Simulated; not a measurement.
# How long does HSE06 take for KSbO3?

The system is a crystal of composition KSbO3. A run at the HSE06 level (5 atoms, 4×4×4 k mesh) needed 19 s, on 4 threads of an Arm Neoverse N1. Every run below took under a minute.

Cell: 5 atoms, space group Pm-3m, edges of 3.964 Å, angles of 90°, 12.46 Å³ per atom. Single points with forces and stress, run with an electronic-structure code. Settings: no spin polarisation.
- PBE (plane waves to 420 eV with PAW; 6×6×6 mesh; also bands on a path): 1.6 s on 2 threads of an AMD EPYC 7R13 (Zen 3); no gap, pressure 7.2 GPa
- PBEsol (plane waves to 420 eV with PAW; 4×4×4 mesh): 1.0 s on 4 threads of an Arm Neoverse N1; no gap, pressure 2.0 GPa
- r²SCAN (plane waves to 500 eV with PAW; 6×6×6 mesh; also bands on a path): 2.2 s on 2 threads of an AMD EPYC 7R13 (Zen 3); no gap, pressure 0.1 GPa
- HSE06 (plane waves to 420 eV with PAW; 4×4×4 mesh): 19 s on 4 threads of an Arm Neoverse N1; gap 0.52 eV, pressure −1.3 GPa

At the same numerical settings on the same kind of machine, HSE06 took about 19 times as long as PBEsol. No ratio to PBEsol is drawn for r²SCAN, since the runs differ in hardware and settings. HSE06 gives a gap of 0.52 eV where PBEsol gives none.

Starting cell: 5 atoms, space group Pm-3m, edges of 4.034 Å, angles of 90°, 13.13 Å³ per atom. Relaxation of cell and atoms, computed with an electronic-structure code. Settings: plane waves to 500 eV with PAW; a 6×6×6 k mesh; no spin polarisation. r²SCAN took 5.7 s on 2 threads of an AMD EPYC 7R13 (Zen 3). Result: relaxed volume 12.46 Å³/atom, no gap.

The HSE06 run was launched with `dft run input.yaml --threads 4 --pin off --max-ram 4608MiB --backend cpu --events-out ev --progress --plain --runs-dir out`.

Times are wall-clock times, each measured once on a shared host, where other jobs can slow it. The program was a development build of December 2026, and later builds may differ in speed. Gaps are read on the k mesh, which can miss the band edges. The results hold for the settings shown, and need not be converged.
